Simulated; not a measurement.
# How long does HSE06 take for Al16CN15H?

The system is a supercell of composition Al16CN15H with a charge of −1 per cell. A run at the HSE06 level (33 atoms, 1×1×1 shifted k mesh) needed 32 s, on 8 threads of an Intel Xeon Platinum 8259CL (Cascade Lake), building on an earlier run. Every run below took under a minute.

Cell: 33 atoms, edges of 6.260, 6.260 and 10.035 Å, angles of 90°, 90° and 120°, 10.32 Å³ per atom. Single points with forces, computed with an electronic-structure code. Settings: a 1×1×1 shifted k mesh; spin-polarised; total moment held. Each one ran with 8 threads of an Intel Xeon Platinum 8259CL (Cascade Lake).

| Method | Basis | Gap (eV) | Largest force (eV/Å) | Net moment (μB) | Wall time | Notes |
| --- | --- | --- | --- | --- | --- | --- |
| PBE | PAW (an earlier set), 550 eV | 1.00 | 0.017 | 1.00 | 5.0 s |  |
| r²SCAN | PAW (an earlier set), 500 eV | 1.64 | 0.093 | 1.00 | 7.8 s |  |
| HSE06 | PAW (an earlier set), 420 eV | 2.29 | 0.099 | 1.00 | 32 s | started from an earlier run; also populations, field gradients and analysis of states |

No ratio to PBE is drawn for r²SCAN or HSE06, since the runs differ in settings. At one k point in this cell, the results of HSE06 may be off.

The HSE06 run was launched with `dft run input.yaml --threads 8 --pin off --max-ram 19783MiB --backend cpu --events-out ev --progress --plain --runs-dir out`.

Times are wall-clock times, each measured once on a host shared with other jobs, which makes it rough. The times of the program are those of a development build of December 2026. With spin, its times can include a search for a lower state. Gaps lie between the cell's highest filled and lowest empty level on the k mesh. The 1×1×1 mesh is coarse, and a denser one would cost more. The results hold for the settings shown, and need not be converged.
